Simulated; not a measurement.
# How long does CCSD(T) take for CH7AlClN?

CH7AlClN has 11 atoms, and is taken here as neutral and with spin multiplicity 1. A run at the CCSD(T)/def2-TZVPP level (244 basis functions) needed 67 s, on 4 threads of a virtual AMD Turin. Every run below took under five minutes.

Neighbour distances include: Al–Cl 2.11 Å, Al–N 1.76 Å, Al–C 1.94 Å, N–H 1.01 Å. No bond of normal length joins CH5AlClN and H2, which come within 2.63 Å. The geometry need not be a minimum. Single points, run with an electronic-structure code. Each one ran with 4 threads of a virtual AMD Turin.

| Method | Basis | Energy (hartree) | Correlation energy (hartree) | HOMO–LUMO gap (eV) | Wall time | Notes |
| --- | --- | --- | --- | --- | --- | --- |
| LDA | def2-TZVPP (244 functions) | −796.44208 | – | – | 1.5 s |  |
| PBE-D4 | def2-TZVPP (244 functions) | −799.40578 | – | – | 1.8 s |  |
| B97M-V | def2-TZVPP (244 functions) | −799.67643 | – | – | 5.5 s |  |
| r²SCAN-D4 | def2-TZVPP (244 functions) | −799.74917 | – | – | 2.7 s |  |
| HF | STO-3G (35 functions) | −788.92118 | – | – | 0.20 s |  |
| B3LYP-D4 | def2-TZVPP (244 functions) | −799.92168 | – | – | 2.5 s |  |
| PBE0-D4 | def2-TZVPP (244 functions) | −799.48092 | – | 7.73 | 2.9 s |  |
| ωB97M-V | def2-TZVPP (244 functions) | −799.76464 | – | – | 5.5 s |  |
| PBE-QIDH | def2-TZVPP (244 functions) | −799.29567 | – | – | 4.9 s | 12 frozen orbitals |
| MP2 | def2-QZVPP (464 functions) | −798.74421 | −0.74783 | – | 15 s | 12 frozen orbitals |
| RPA@PBE | def2-TZVPP (244 functions) | −799.10059 | −1.17307 | – | 6.0 s | 12 frozen orbitals |
| CCSD(T) | def2-TZVPP (244 functions) | −798.74107 | −0.77012 | – | 67 s | 12 frozen orbitals |

With matching settings and hardware, PBE-QIDH/def2-TZVPP took about 2.8 times as long as PBE-D4/def2-TZVPP, RPA@PBE/def2-TZVPP about 3.4 times and CCSD(T)/def2-TZVPP about 38 times. No ratio to PBE-D4/def2-TZVPP is drawn for MP2/def2-QZVPP, since the runs differ in settings.

The CCSD(T)/def2-TZVPP run was launched with `dft run in.yaml --threads 4 --pin off --events-out ev --progress --plain --max-ram 9574MiB`.

Each time is the wall time of a single run on a shared host, where other jobs can slow it. The program was a development build of December 2026, and later builds may differ in speed. Unless noted, its times include a search for a lower state from other starts. Results belong to these settings; their convergence is not shown here.
